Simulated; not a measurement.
# The cost of calculations on ZnGa2Te4

The system is a crystal of composition ZnGa2Te4. A run at the HSE06 level (7 atoms, 4×4×4 k mesh) finished in 4.8 min, on 4 threads of an Arm Neoverse V2.

Cell: 7 atoms, space group I-4, edges of 7.315 Å, angles of 131.4°, 131.4° and 71.1°, 30.78 Å³ per atom. Single points with forces, stress and bands on a path, run with an electronic-structure code. Settings: no spin polarisation. Each run used 4 threads of an Arm Neoverse V2.
- PBE (plane waves to 420 eV with PAW; 6×6×6 mesh; also fields on a grid): 25 s; gap 1.14 eV, pressure 1.5 GPa, largest force 0.216 eV/Å
- r²SCAN (plane waves to 500 eV with PAW; 6×6×6 mesh): 27 s; gap 1.49 eV, pressure 0.0 GPa, largest force 0.001 eV/Å
- HSE06 (plane waves to 420 eV with PAW; 4×4×4 mesh): 4.8 min; gap 1.89 eV, pressure 0.2 GPa, largest force 0.078 eV/Å
- PBE0 (plane waves to 420 eV with PAW; 4×4×4 mesh): 4.7 min; gap 2.51 eV, pressure 0.0 GPa, largest force 0.080 eV/Å

No ratio to PBE is drawn for r²SCAN, HSE06 or PBE0, since the runs differ in settings.

Starting cell: 7 atoms, space group I-4, edges of 7.226 Å, angles of 131.6°, 131.6° and 70.9°, 29.56 Å³ per atom. Relaxation of cell and atoms, computed with an electronic-structure code. Settings: plane waves to 500 eV with PAW; a 6×6×6 k mesh; no spin polarisation. r²SCAN+rVV10 took 3.2 min on 2 threads of an AMD EPYC 7R13 (Zen 3). Result: relaxed volume 30.06 Å³/atom, gap 1.38 eV.

The HSE06 run was launched with `dft run input.yaml --threads 4 --pin off --max-ram 5529MiB --backend cpu --events-out ev --progress --plain --runs-dir out`.

Each time is the wall time of a single run on a shared host, where other jobs can slow it. The program was a development build of December 2026, and later builds may differ in speed. Gaps are read on the k mesh, which can miss the band edges. The results hold for the settings shown, and need not be converged.
